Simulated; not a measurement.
What PBE and CCSD(T) cost for SiH3O2

SiH3O2 has 6 atoms, and is taken here with a charge of +1 and with spin multiplicity 1. A run at the CCSD(T)/def2-TZVPP level (146 basis functions) finished in 10 s, on 2 threads of an Arm Neoverse V2. Every run below took under a minute.

Neighbour distances: Si–O 1.67 to 1.78 Å, O–O 1.50 Å, Si–H 1.46 to 1.47 Å, O–H 0.98 Å. Single points, computed with an electronic-structure code. Settings: def2-TZVPP (146 functions). Hardware for each run: 2 threads of an Arm Neoverse V2.

Method     Energy (hartree)  Correlation energy (hartree)  HOMO–LUMO gap (eV)  Wall time  Notes
PBE-D4     −441.13555        –                             –                   0.95 s
r²SCAN-D4  −441.33657        –                             –                   1.9 s
B3LYP-D4   −441.46060        –                             –                   1.2 s
PBE0-D4    −441.15282        –                             7.49                1.1 s
ωB97M-V    −441.37104        –                             –                   3.5 s
CCSD(T)    −440.73776        −0.62368                      –                   10 s       7 frozen orbitals

With matching settings and hardware, ωB97M-V took about 1.9 times as long as r²SCAN-D4, and CCSD(T) about 5.4 times.

The CCSD(T) run was launched with:
    dft run in.yaml --threads 2 --pin off --events-out ev --progress --plain --max-ram 4352MiB

Each time is the wall time of a single run on a host shared with other jobs, which makes it rough. The times of the program are those of a development build of December 2026. Unless noted, its times include a search for a lower state from other starts. The results hold for the settings shown, and need not be converged.
